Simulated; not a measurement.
# What PBE and r²SCANh cost for SiAsH5O

SiAsH5O has 8 atoms, and is taken here with a charge of −1 and with spin multiplicity 2. A run at the r²SCANh/def2-TZVP level (146 basis functions) finished in 38 s, on 2 threads of an Arm Neoverse V1. Every run below took under a minute.

Neighbour distances: As–O 1.80 Å, Si–O 1.64 Å, As–H 1.53 Å, Si–H 1.48 to 1.49 Å. Single point, computed with an electronic-structure code. Settings: def2-TZVP (146 functions); unrestricted. r²SCANh took 38 s on 2 threads of an Arm Neoverse V1. Result: energy −2603.54782 hartree.

Another geometry was used too. Neighbour distances: As–O 1.78 Å, Si–O 1.60 Å, As–H 1.44 to 1.52 Å, Si–H 1.46 to 1.50 Å. The geometry need not be a minimum. Single point, run with an electronic-structure code. Settings: def2-mTZVP (97 functions); unrestricted. PBE-D3(BJ) took 9.0 s on 2 threads of an Arm Neoverse V1. Result: energy −2603.03107 hartree.

The r²SCANh/def2-TZVP run was launched with `dft run in.yaml --threads 2 --pin off --events-out ev --progress --plain --max-ram 4352MiB`.

Each time is the wall time of a single run on a host shared with other jobs, which makes it rough. The times of the program are those of a development build of December 2026. Unless noted, its times include a search for a lower state from other starts. The results hold for the settings shown, and need not be converged.
